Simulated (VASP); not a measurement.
Timings for Si31C32: PBEsol and HSE06

The system is a supercell of composition Si31C32 with a charge of −2 per cell. A run at the HSE06 level (63 atoms, 1×1×1 k mesh) needed 13 min in VASP, on one NVIDIA H100 GPU and 4 MPI ranks on an AMD EPYC 7R13 (Zen 3).

Cell: 63 atoms, edges of 8.714 Å, angles of 90°, 10.50 Å³ per atom. Single points with forces, stress and populations, run with VASP 6.6.1. Settings: plane waves to 520 eV with PAW (C, Si); a 1×1×1 k mesh; spin-polarised; total moment held.

Method  Largest force (eV/Å)  Net moment (μB)  Wall time  Hardware                                              Notes
PBEsol  0.154                 2.00             5.2 min    1 MPI rank, AMD EPYC (Zen 5)                          also fields on a grid
HSE06   0.103                 2.00             13 min     1 × NVIDIA H100 + 4 MPI ranks, AMD EPYC 7R13 (Zen 3)  PRECFOCK = Fast

No cost ratio is given, since the runs differ in hardware and settings. The time of HSE06 includes a first step with PBE, which took 3.9 min. A busy host probably lengthened the run of HSE06.

Each step of the HSE06 run was launched with:
    mpirun -np 4 vasp_gam > vasp.out

Times are wall-clock times, each measured once on a host shared with other jobs, which makes it rough. Other jobs may have used the GPU too. The 1×1×1 mesh is coarse, and a denser one would cost more. Results belong to these settings; their convergence is not shown here.
